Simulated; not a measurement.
Timings for NaMg: PBE, CCSD(T) and more

NaMg has 2 atoms, and is taken here with a charge of +1 and with spin multiplicity 1. A run at the CCSD(T)/def2-QZVPP level (121 basis functions) took 2.1 s, on 1 thread of an Intel Xeon Platinum 8488C (Sapphire Rapids). Every run below took under ten seconds.

No bond of normal length joins Na and Mg, which come within 3.89 Å. Single points, run with an electronic-structure code. Settings: def2-QZVPP (121 functions). Each one ran with 1 thread of an Intel Xeon Platinum 8488C (Sapphire Rapids).

Method   Energy (hartree)  Correlation energy (hartree)  Wall time  Notes
BLYP     −362.19593        –                             2.4 s      unrestricted
PBE      −361.94289        –                             3.1 s      unrestricted
B97M-V   −362.09917        –                             6.5 s      unrestricted
r²SCAN   −362.12187        –                             7.5 s      unrestricted
HF       −361.30772        –                             3.9 s      unrestricted
B3LYP    −362.21794        –                             3.0 s      unrestricted
PBE0     −361.97555        –                             2.4 s      unrestricted
ωB97M-V  −362.15836        –                             8.0 s      unrestricted
B2PLYP   −361.95371        –                             4.6 s      10 frozen orbitals; unrestricted
CCSD(T)  −361.34055        −0.03327                      2.1 s      10 frozen orbitals

No ratio to PBE is drawn for the higher levels, because of different settings or searches for a lower state. ⟨S²⟩ of the unrestricted determinant reaches 0.17, against 0.00 for a pure spin state.

The CCSD(T) run was launched with:
    dft run in.yaml --threads 1 --pin off --events-out ev --progress --plain --max-ram 2393MiB

Each time is the wall time of a single run on a shared host, where other jobs can slow it. The program was a development build of December 2026, and later builds may differ in speed. Unless noted, its times include a search for a lower state from other starts. Results belong to these settings; their convergence is not shown here.
